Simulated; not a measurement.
# LiBNH3Te at 6 levels of theory: results, times and hardware

LiBNH3Te has 7 atoms, and is taken here as neutral and with spin multiplicity 1. A run at the CCSD(T)/def2-TZVPP level (173 basis functions) finished in 74 s, on 2 threads of an Arm Neoverse V2. Every run below took under five minutes.

Neighbour distances include: B–Te 2.34 Å, Li–Te 2.66 Å, B–N 1.35 Å, Li–N 1.81 Å. Single points, computed with an electronic-structure code. Settings: def2-TZVPP (173 functions); core potential. Hardware for each run: 2 threads of an Arm Neoverse V2.

| Method | Energy (hartree) | Correlation energy (hartree) | HOMO–LUMO gap (eV) | Wall time | Notes |
| --- | --- | --- | --- | --- | --- |
| PBE-D4 | −356.92985 | – | – | 2.3 s |  |
| r²SCAN-D4 | −357.11835 | – | – | 4.5 s |  |
| B3LYP-D4 | −357.18003 | – | – | 2.8 s |  |
| PBE0-D4 | −356.96015 | – | 5.66 | 2.7 s |  |
| ωB97M-V | −356.99371 | – | – | 11 s |  |
| CCSD(T) | −356.29329 | −0.85173 | – | 74 s | 6 frozen orbitals |

With matching settings and hardware, r²SCAN-D4 took about 1.9 times as long as PBE-D4, ωB97M-V about 4.5 times and CCSD(T) about 32 times.

The CCSD(T) run was launched with `dft run in.yaml --threads 2 --pin off --events-out ev --progress --plain --max-ram 4352MiB`.

Each time is the wall time of a single run on a host shared with other jobs, which makes it rough. The times of the program are those of a development build of December 2026. Unless noted, its times include a search for a lower state from other starts. The results hold for the settings shown, and need not be converged.
